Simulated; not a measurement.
ZrHCl at 11 levels of theory: results, times and hardware

ZrHCl has 3 atoms, and is taken here as neutral and with spin multiplicity 1. A run at the CCSD(T)/def2-QZVPP level (181 basis functions) finished in 7.0 s, on one NVIDIA H100 GPU and 2 threads of an AMD EPYC 7R13 (Zen 3). Every run below took under a minute.

Neighbour distances: Zr–Cl 2.38 Å, Zr–H 1.93 Å. Single points, run with an electronic-structure code. Settings: core potential.

Method    Basis                       Energy (hartree)  Correlation energy (hartree)  Wall time  Hardware                                            Notes
PBE       def2-SVP (54 functions)     −507.46945        –                             20 s       1 thread, Arm Neoverse V2                           unrestricted
r²SCAN    def2-SVP (54 functions)     −507.64837        –                             39 s       1 thread, Arm Neoverse V2                           unrestricted
HF        def2-SVP (54 functions)     −506.46700        –                             2.0 s      1 thread, Arm Neoverse V2                           unrestricted
B3LYP     def2-SVP (54 functions)     −507.69038        –                             12 s       1 thread, Arm Neoverse V2                           unrestricted
PBE0      def2-SVP (54 functions)     −507.48967        –                             7.5 s      1 thread, Arm Neoverse V2                           unrestricted
ωB97M-V   def2-SVP (54 functions)     −507.54632        –                             35 s       1 thread, Arm Neoverse V2                           unrestricted
B2PLYP    def2-SVP (54 functions)     −507.34523        –                             8.0 s      1 thread, Arm Neoverse V2                           9 frozen orbitals; unrestricted
MP2       def2-SVP (54 functions)     −506.78290        −0.31590                      3.7 s      1 thread, Arm Neoverse V2                           5 frozen orbitals; unrestricted
RPA@PBE   def2-SVP (54 functions)     −506.79651        −0.35794                      25 s       1 thread, Arm Neoverse V2                           9 frozen orbitals; unrestricted
CCSD(T)   def2-SVP (54 functions)     −506.67835        −0.24796                      2.2 s      1 thread, Arm Neoverse V2                           9 frozen orbitals
CCSD(T)   def2-QZVPP (181 functions)  −506.97241        −0.35649                      7.0 s      1 × NVIDIA H100 + 2 threads, AMD EPYC 7R13 (Zen 3)  9 frozen orbitals
CCSDT(Q)  def2-SVP (54 functions)     −506.68074        −0.25035                      17 s       1 thread, Arm Neoverse V2                           9 frozen orbitals

With matching settings and hardware, CCSDT(Q)/def2-SVP took about 7.4 times as long as CCSD(T)/def2-SVP. ⟨S²⟩ of the unrestricted determinant reaches 1.00, against 0.00 for a pure spin state. CCSDT(Q)/def2-SVP lies 2.39 millihartree below CCSD(T)/def2-SVP.

The CCSD(T)/def2-QZVPP run was launched with:
    dft run in.yaml --threads 2 --pin off --events-out ev --progress --plain --max-ram 24576MiB --backend cuda --devices 0, --max-vram 18GiB

Times are wall-clock times, each measured once on a host shared with other jobs, which makes it rough. Other jobs may have used the GPU too. The program was a development build of December 2026, and later builds may differ in speed. Unless noted, its times include a search for a lower state from other starts. The results hold for the settings shown, and need not be converged.
